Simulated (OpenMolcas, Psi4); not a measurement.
# C3H2Cl: results and run times by method

C3H2Cl (SMILES C#C[CH]Cl) has 6 atoms, and is taken here as neutral and with spin multiplicity 2. A run at the CCSD/def-SVP level (70 basis functions) took 17 s in OpenMolcas, on 1 thread of an Arm Neoverse V1.

Neighbour distances: C–Cl 1.71 Å, C–C 1.22 to 1.36 Å, C–H 1.05 to 1.08 Å. Single points, computed with OpenMolcas 26.06. Each one ran with 1 thread of an Arm Neoverse V1.

| Method | Basis | Energy (hartree) | Dipole (D) | Wall time | Notes |
| --- | --- | --- | --- | --- | --- |
| PBE | 3-21G (44 functions) | −572.39249 | 1.26 | 16 s | unrestricted; also forces |
| HF | def2-SVP (70 functions) | −573.93170 | 1.45 | 6.0 s | unrestricted; also forces |
| B3LYP | 6-31G* (68 functions) | −575.59573 | 1.30 | 30 s | unrestricted; Cartesian functions; also forces |
| M06-2X | def2-SVP (70 functions) | −575.29786 | 1.06 | 42 s | unrestricted; also forces |
| PBE0 | def2-SVP (70 functions) | −575.07525 | 1.04 | 29 s | unrestricted; also forces |
| CCSD | def-SVP (70 functions) | −574.45343 | – | 17 s | 8 frozen orbitals; restricted open-shell |

On like hardware and at like settings, PBE0/def2-SVP took about 4.8 times as long as HF/def2-SVP. No ratio to HF/def2-SVP is drawn for B3LYP/6-31G* or CCSD/def-SVP, since the runs differ in settings. ⟨S²⟩ of the unrestricted determinant reaches 0.97, against 0.75 for a pure spin state.

The geometry is the same as above. Single points, computed with Psi4 1.11. Settings: aug-cc-pVDZ (114 functions); unrestricted.

| Method | Energy (hartree) | Dipole (D) | Notes |
| --- | --- | --- | --- |
| revPBE | −575.50889 | 1.01 | also forces |
| r²SCAN | −575.51958 | 1.14 | also forces |
| ωB97M-V | −575.54468 | 1.14 |  |
| B2PLYP | −575.35161 | – | 8 frozen orbitals |

No ratio to revPBE is drawn for r²SCAN, ωB97M-V or B2PLYP, since the runs differ in hardware or settings.

The CCSD/def-SVP run was launched with `pymolcas test.input > test.log`.

Each time is the wall time of a single run on a shared host, where other jobs can slow it. Results belong to these settings; their convergence is not shown here.
